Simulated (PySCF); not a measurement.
# How long does PBE0 take for C13H22O3?

C13H22O3 (SMILES CC(=O)C(C)CC(CC(C)C(C)=O)C(C)=O) has 38 atoms, and is taken here as neutral and with spin multiplicity 1. An NMR calculation at the PBE0/6-31G* level (268 basis functions) took 1.9 min in PySCF, on 1 thread of an Arm Neoverse V2.

Neighbour distances: C–O 1.20 to 1.21 Å, C–C 1.50 to 1.54 Å, C–H 1.09 Å. NMR calculations, computed with PySCF 2.14.0 (with in-house routines). Settings: 6-31G* (268 functions); density fitting. Each one ran with 1 thread of an Arm Neoverse V2.

| Method | Mean C shielding (ppm) | Mean H shielding (ppm) | HOMO–LUMO gap (eV) | Wall time |
| --- | --- | --- | --- | --- |
| BHandHLYP | 124.5 | 30.85 | 8.99 | 2.0 min |
| PBE0 | 124.3 | 30.62 | 6.16 | 1.9 min |

Each time is the wall time of a single run on a host shared with other jobs, which makes it rough. Results belong to these settings; their convergence is not shown here.
